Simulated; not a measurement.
The cost of calculations on GaSiH4Cl

GaSiH4Cl has 7 atoms, and is taken here with a charge of −1 and with spin multiplicity 2. A run at the MP2/def2-mTZVP level (92 basis functions) needed 3.5 s, on 2 threads of an AMD EPYC 7R13 (Zen 3). Every run below took under ten seconds.

Neighbour distances: Ga–Cl 2.19 Å, Ga–Si 2.41 Å, Ga–H 1.56 Å, Si–H 1.49 Å. Single point, run with an electronic-structure code. Settings: def2-TZVPD (179 functions); unrestricted; no search from other starts. PBE0 took 5.1 s on 2 threads of an Arm Neoverse V2. Result: energy −2676.51173 hartree.

Another geometry was used too. Neighbour distances: Ga–Cl 2.16 Å, Ga–Si 2.40 Å, Ga–H 1.56 Å, Si–H 1.49 Å. Single point, computed with an electronic-structure code. Settings: def2-mTZVP (92 functions); restricted open-shell. MP2 (19 frozen orbitals) took 3.5 s on 2 threads of an AMD EPYC 7R13 (Zen 3). Result: energy −2674.47254 hartree, correlation energy −0.41582 hartree.

The MP2/def2-mTZVP run was launched with:
    dft run in.yaml --threads 2 --pin off --events-out ev --progress --plain --max-ram 32768MiB --backend cpu

Times are wall-clock times, each measured once on a host shared with other jobs, which makes it rough. The program was a development build of December 2026, and later builds may differ in speed. Unless noted, its times include a search for a lower state from other starts. The results hold for the settings shown, and need not be converged.
